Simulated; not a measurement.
# How long does r²SCAN take for Mo3H?

The system is a crystal of composition Mo3H. A run at the r²SCAN level (4 atoms, 16×16×16 k mesh) took 56 s, on 1 thread of an Arm Neoverse V2. Every run below took under five minutes.

Cell: 4 atoms, space group I4/mmm, edges of 5.592 Å, angles of 147.5°, 147.5° and 46.6°, 12.55 Å³ per atom. Single points with forces and stress, run with an electronic-structure code. Settings: a 16×16×16 k mesh; no spin polarisation. Hardware for each run: 1 thread of an Arm Neoverse V2.
- PBE (plane waves to 420 eV with PAW; also bands on a path, DOS, Bader charges, populations and fields on a grid): 89 s; no gap, pressure 0.0 GPa, largest force 0.004 eV/Å
- r²SCAN (plane waves to 500 eV with PAW): 56 s; no gap, pressure −2.6 GPa, largest force 0.063 eV/Å

No ratio is drawn from the two times, since the runs differ in settings.

The r²SCAN run was launched with `dft run input.yaml --threads 1 --pin off --max-ram 2560MiB --backend cpu --events-out ev --progress --plain --runs-dir out`.

Each time is the wall time of a single run on a host shared with other jobs, which makes it rough. The times of the program are those of a development build of December 2026. Results belong to these settings; their convergence is not shown here.
